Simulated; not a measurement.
The cost of calculations on CHBOS

CHBOS has 5 atoms, and is taken here as neutral and with spin multiplicity 1. A run at the B3LYP-D4/def2-TZVPP level (149 basis functions) needed 1.7 s, on 2 threads of an Arm Neoverse V2. Every run below took under ten seconds.

Neighbour distances: B–S 1.66 Å, C–O 1.15 Å, C–H 1.11 Å. No bond of normal length joins BS and CHO, which come within 2.65 Å. Single points, computed with an electronic-structure code. Settings: def2-TZVPP (149 functions). Each one ran with 2 threads of an Arm Neoverse V2.

Method     Energy (hartree)  HOMO–LUMO gap (eV)  Wall time
PBE-D4     −536.53661        –                   2.1 s
r²SCAN-D4  −536.75395        –                   5.0 s
B3LYP-D4   −536.87491        –                   1.7 s
PBE0-D4    −536.53558        1.26                1.8 s
ωB97M-V    −536.74993        –                   4.5 s

At the same numerical settings on the same kind of machine, r²SCAN-D4 took about 2.4 times as long as PBE-D4, and ωB97M-V about 2.1 times.

The B3LYP-D4 run was launched with:
    dft run in.yaml --threads 2 --pin off --events-out ev --progress --plain --max-ram 4352MiB

Each time is the wall time of a single run on a shared host, where other jobs can slow it. The program was a development build of December 2026, and later builds may differ in speed. Unless noted, its times include a search for a lower state from other starts. Results belong to these settings; their convergence is not shown here.
